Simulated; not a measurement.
# Hg2Te2 at 3 levels of theory: results, times and hardware

Hg2Te2 has 4 atoms, and is taken here with a charge of −1 and with spin multiplicity 2. A run at the PBE0-D4/def2-TZVPD level (210 basis functions) needed 14 s, on 4 threads of an Arm Neoverse V1.

Neighbour distances: Hg–Hg 2.98 Å, Hg–Te 2.79 Å. Single points, computed with an electronic-structure code. Settings: def2-TZVPD (210 functions); unrestricted; no search from other starts; core potential. Each run used 4 threads of an Arm Neoverse V1.
- PBE-D4 (started from an earlier run): 7.0 s; energy −843.26441 hartree
- r²SCAN-D4 (started from an earlier run): 14 s; energy −843.54209 hartree
- PBE0-D4: 14 s; energy −843.21374 hartree

No ratio to PBE-D4 is drawn for r²SCAN-D4 or PBE0-D4, because of different settings or a start from an earlier run.

The PBE0-D4 run was launched with `dft run in.yaml --threads 4 --pin off --events-out ev --progress --plain --max-ram 4787MiB`.

Each time is the wall time of a single run on a shared host, where other jobs can slow it. The program was a development build of December 2026, and later builds may differ in speed. The results hold for the settings shown, and need not be converged.
